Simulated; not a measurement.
# HgBr at 2 levels of theory: results, times and hardware

The system is a crystal of composition HgBr. A relaxation of cell and atoms at the r²SCAN+rVV10 level (4 atoms, 6×6×4 k mesh) finished in 32 s, on 2 threads of an Intel Xeon Platinum 8488C (Sapphire Rapids).

Starting cell: 4 atoms, space group P6_3/mmc, edges of 5.457, 5.457 and 5.593 Å, angles of 90°, 90° and 120°, 36.07 Å³ per atom. Relaxation of cell and atoms, computed with an electronic-structure code. Further output: fields on a grid. Settings: plane waves to 500 eV with PAW; a 6×6×4 k mesh; no spin polarisation. r²SCAN+rVV10 took 32 s on 2 threads of an Intel Xeon Platinum 8488C (Sapphire Rapids). Result: relaxed volume 36.55 Å³/atom, no gap.

Starting cell: 4 atoms, space group P6_3mc, edges of 4.486, 4.486 and 7.286 Å, angles of 90°, 90° and 120°, 31.74 Å³ per atom. Relaxation of cell and atoms, run with an electronic-structure code. Further output: fields on a grid. Settings: plane waves to 420 eV with PAW; a 6×6×4 k mesh; no spin polarisation. PBEsol took 58 s on 2 threads of an Intel Xeon Platinum 8488C (Sapphire Rapids). Result: relaxed volume 36.07 Å³/atom, no gap.

The r²SCAN+rVV10 run was launched with `dft run input.yaml --threads 2 --pin off --max-ram 2211MiB --backend cpu --events-out ev --progress --plain --runs-dir out`.

Times are wall-clock times, each measured once on a host shared with other jobs, which makes it rough. The program was a development build of December 2026, and later builds may differ in speed. Results belong to these settings; their convergence is not shown here.
